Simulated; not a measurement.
# The cost of calculations on CH8AlFN2

CH8AlFN2 (SMILES N[CH2][AlH-]([NH3+])[F]) has 13 atoms, and is taken here as neutral and with spin multiplicity 1. A run at the r²SCAN-D4/def2-SVP level (114 basis functions) took 2.8 s, on 2 threads of an Arm Neoverse V1. Every run below took under ten seconds.

Neighbour distances include: Al–F 1.67 Å, Al–N 2.09 Å, Al–C 2.02 Å, C–N 1.49 Å. Single points, computed with an electronic-structure code. Each one ran with 2 threads of an Arm Neoverse V1.
- r²SCAN-D4 (def2-SVP, 114 functions; no search from other starts): 2.8 s; energy −494.35724 hartree
- HF (STO-3G, 37 functions): 0.29 s; energy −486.63875 hartree

No ratio is drawn from the two times, since the runs differ in settings.

The r²SCAN-D4/def2-SVP run was launched with `dft run input.yaml --threads 2 --pin off --max-ram 4350MiB --events-out events.jsonl --progress --plain --runs-dir runs`.

Each time is the wall time of a single run on a shared host, where other jobs can slow it. The program was a development build of December 2026, and later builds may differ in speed. Unless noted, its times include a search for a lower state from other starts. The results hold for the settings shown, and need not be converged.
